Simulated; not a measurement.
What PBE and CCSD(T) cost for Si2HCl3F2

Si2HCl3F2 has 8 atoms, and is taken here with a charge of +1 and with spin multiplicity 2. A run at the CCSD(T)/def2-TZVPP level (286 basis functions) took 41 s, on one NVIDIA H100 GPU and 2 threads of an AMD EPYC 7R13 (Zen 3). Every run below took under a minute.

Neighbour distances: Si–Cl 2.03 to 2.04 Å, Si–Si 2.34 Å, Si–F 1.59 Å, Si–H 1.48 Å. Single points, run with an electronic-structure code. Settings: unrestricted. Hardware for each run: one NVIDIA H100 GPU and 2 threads of an AMD EPYC 7R13 (Zen 3).

Method     Basis                       Energy (hartree)  Correlation energy (hartree)  Wall time  Notes
PBE-D4     def2-TZVPP (286 functions)  −2158.91207       –                             20 s
r²SCAN-D4  def2-TZVPP (286 functions)  −2159.72664       –                             13 s
B3LYP-D4   def2-TZVPP (286 functions)  −2160.02976       –                             12 s
PBE0-D4    def2-TZVPP (286 functions)  −2159.05835       –                             12 s
ωB97M-V    def2-TZVPP (286 functions)  −2159.78267       –                             11 s
B2PLYP     def2-TZVPP (286 functions)  −2159.20178       –                             5.5 s      27 frozen orbitals
MP2        def2-QZVPP (494 functions)  −2157.35274       −1.39962                      28 s       27 frozen orbitals
CCSD(T)    def2-TZVPP (286 functions)  −2157.27185       −1.38563                      41 s       27 frozen orbitals

No ratio to PBE-D4/def2-TZVPP is drawn for the higher levels, because of different settings or searches for a lower state.

The CCSD(T)/def2-TZVPP run was launched with:
    dft run in.yaml --threads 2 --pin off --events-out ev --progress --plain --max-ram 32768MiB --backend cuda --devices 0, --max-vram 18GiB

Times are wall-clock times, each measured once on a host shared with other jobs, which makes it rough. Other jobs may have used the GPU too. The times of the program are those of a development build of December 2026. Unless noted, its times include a search for a lower state from other starts. The results hold for the settings shown, and need not be converged.
